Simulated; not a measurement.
# GeSi2H6O2 at 2 levels of theory: results, times and hardware

GeSi2H6O2 has 11 atoms, and is taken here as neutral and with spin multiplicity 1. A geometry optimisation at the PBE0/def2-svp level (126 basis functions) needed 2.3 min, on 2 threads of an Intel Xeon at 2.3 GHz. Every run below took under five minutes.

Neighbour distances at the start: Ge–Si 2.78 to 2.79 Å, Ge–O 1.79 Å, Si–O 1.72 Å, Si–H 1.47 Å. Geometry optimisation, computed with an electronic-structure code. Settings: def2-svp (126 functions); no search from other starts. PBE0 took 2.3 min on 2 threads of an Intel Xeon at 2.3 GHz. Result: energy −2808.91929 hartree, dipole 1.12 D.

Neighbour distances at the start: Ge–Si 2.76 Å, Ge–O 1.74 to 1.80 Å, Si–O 1.66 to 1.79 Å, Si–H 1.45 to 1.51 Å. Geometry optimisation, computed with an electronic-structure code. Settings: def2-SVP (126 functions). PBE-D4 took 47 s on 2 threads of an AMD EPYC 7R13 (Zen 3). Result: energy −2808.81953 hartree, dipole 1.19 D.

The PBE0/def2-svp run was launched with `dft run input.yaml --threads 2 --pin off --max-ram 8192MiB --backend cpu --events-out ev --progress --plain --runs-dir out`.

Times are wall-clock times, each measured once on a host shared with other jobs, which makes it rough. The times of the program are those of a development build of December 2026. Unless noted, its times include a search for a lower state from other starts. The results hold for the settings shown, and need not be converged.
